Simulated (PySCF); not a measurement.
C3H7AsBN: results and run times by method

C3H7AsBN (SMILES CC#CB(N)[AsH2]) has 13 atoms, and is taken here as neutral and with spin multiplicity 1. A run at the PBE0/def2-TZVP level (245 basis functions) took 12 s in PySCF, on 1 thread of an AMD EPYC 7B13 (Zen 3). Every run below took under a minute.

Neighbour distances include: B–As 2.04 Å, C–C 1.21 to 1.45 Å, B–N 1.39 Å, B–C 1.51 Å. NMR calculation, computed with PySCF 2.14.0 (with in-house routines). Settings: pcSseg-1 (161 functions); density fitting; continuum solvent, tetrahydrofuran. ωB97X-D took 18 s on 1 thread of an AMD EPYC 7B13 (Zen 3). Result: mean C shielding 115.0 ppm, mean H shielding 28.80 ppm, HOMO–LUMO gap 9.97 eV.

The geometry is the same as above. Single point, computed with PySCF 2.14.0 (with in-house routines). Settings: def2-TZVP (245 functions); density fitting; continuum solvent, tetrahydrofuran. PBE0 took 12 s on 1 thread of an AMD EPYC 7B13 (Zen 3). Result: energy −2433.57316 hartree, HOMO–LUMO gap 6.34 eV, dipole 3.09 D.

Times are wall-clock times, each measured once on a host shared with other jobs, which makes it rough. Results belong to these settings; their convergence is not shown here.
